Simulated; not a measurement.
# What PBE and r²SCAN cost for GaCl

The system is a periodic cell of composition GaCl. A run at the r²SCAN level (4 atoms, 8×6×6 k mesh) took 26 s, on 1 thread of an Arm Neoverse V2, building on an earlier run. Every run below took under a minute.

Cell: 4 atoms, edges of 4.267, 4.247 and 6.157 Å, angles of 90°, 110.2° and 90°, 26.19 Å³ per atom. Single points, run with an electronic-structure code. Settings: no spin polarisation. Hardware for each run: 1 thread of an Arm Neoverse V2.
- PBE (plane waves to 420 eV with PAW; 4×4×4 mesh; also forces and stress): 4.5 s; gap 2.21 eV, pressure 0.0 GPa
- r²SCAN (plane waves to 500 eV with PAW; 8×6×6 mesh; started from an earlier run; also analysis of states): 26 s; gap 2.12 eV

No cost ratio is given, since the runs differ in settings.

The r²SCAN run was launched with `dft run input.yaml --threads 1 --pin off --max-ram 3072MiB --backend cpu --events-out ev --progress --plain --runs-dir out`.

Times are wall-clock times, each measured once on a host shared with other jobs, which makes it rough. The program was a development build of December 2026, and later builds may differ in speed. Gaps are read on the k mesh, which can miss the band edges. Results belong to these settings; their convergence is not shown here.
